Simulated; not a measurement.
# The cost of calculations on LiBF4

LiBF4 has 6 atoms, and is taken here as neutral and with spin multiplicity 1. A run at the CCSD(T)/def2-TZVPPD level (219 basis functions) finished in 30 s, on 4 threads of an Arm Neoverse V2.

Neighbour distances: B–F 1.35 to 1.47 Å, Li–F 2.13 Å. Single points, run with an electronic-structure code. Settings: def2-TZVPPD (219 functions). Each one ran with 4 threads of an Arm Neoverse V2.
- PBE-D4: 1.2 s; energy −431.78573 hartree
- r²SCAN-D4: 2.3 s; energy −432.04838 hartree
- B3LYP-D4: 1.7 s; energy −432.24290 hartree
- PBE0-D4: 1.6 s; energy −431.79390 hartree, HOMO–LUMO gap 8.14 eV
- ωB97M-V: 4.9 s; energy −432.12388 hartree
- CCSD(T) (5 frozen orbitals): 30 s; energy −431.56853 hartree, correlation energy −1.19143 hartree

At the same numerical settings on the same kind of machine, r²SCAN-D4 took about 1.9 times as long as PBE-D4, ωB97M-V about 4.1 times and CCSD(T) about 25 times.

The CCSD(T) run was launched with `dft run in.yaml --threads 4 --pin off --events-out ev --progress --plain --max-ram 9574MiB`.

Times are wall-clock times, each measured once on a host shared with other jobs, which makes it rough. The program was a development build of December 2026, and later builds may differ in speed. Unless noted, its times include a search for a lower state from other starts. Results belong to these settings; their convergence is not shown here.
